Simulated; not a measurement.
# Timings for CH4AlS: PBE, CCSD(T) and more

CH4AlS has 7 atoms, and is taken here as neutral and with spin multiplicity 2. A run at the CCSD(T)/def2-TZVPP level (171 basis functions) needed 91 s, on 2 threads of an Arm Neoverse V2. Every run below took under five minutes.

Neighbour distances include: Al–S 2.56 Å, C–S 1.71 Å, S–H 1.34 Å, Al–H 1.66 Å. Single points, run with an electronic-structure code. Settings: def2-TZVPP (171 functions); unrestricted. Each run used 2 threads of an Arm Neoverse V2.

| Method | Energy (hartree) | Correlation energy (hartree) | Wall time | Notes |
| --- | --- | --- | --- | --- |
| PBE-D4 | −680.70384 | – | 6.0 s |  |
| r²SCAN-D4 | −680.98110 | – | 11 s |  |
| B3LYP-D4 | −681.11667 | – | 6.0 s |  |
| PBE0-D4 | −680.76077 | – | 6.5 s |  |
| ωB97M-V | −680.98950 | – | 16 s |  |
| CCSD(T) | −680.05459 | −0.46927 | 91 s | 11 frozen orbitals |

No ratio to PBE-D4 is drawn for the higher levels, because of different settings or searches for a lower state. ⟨S²⟩ of the unrestricted determinant reaches 1.09, against 0.75 for a pure spin state. The T1 diagnostic reaches 0.057, so coupled cluster is less dependable here than usual.

The CCSD(T) run was launched with `dft run in.yaml --threads 2 --pin off --events-out ev --progress --plain --max-ram 4352MiB`.

Each time is the wall time of a single run on a shared host, where other jobs can slow it. The times of the program are those of a development build of December 2026. Unless noted, its times include a search for a lower state from other starts. The results hold for the settings shown, and need not be converged.
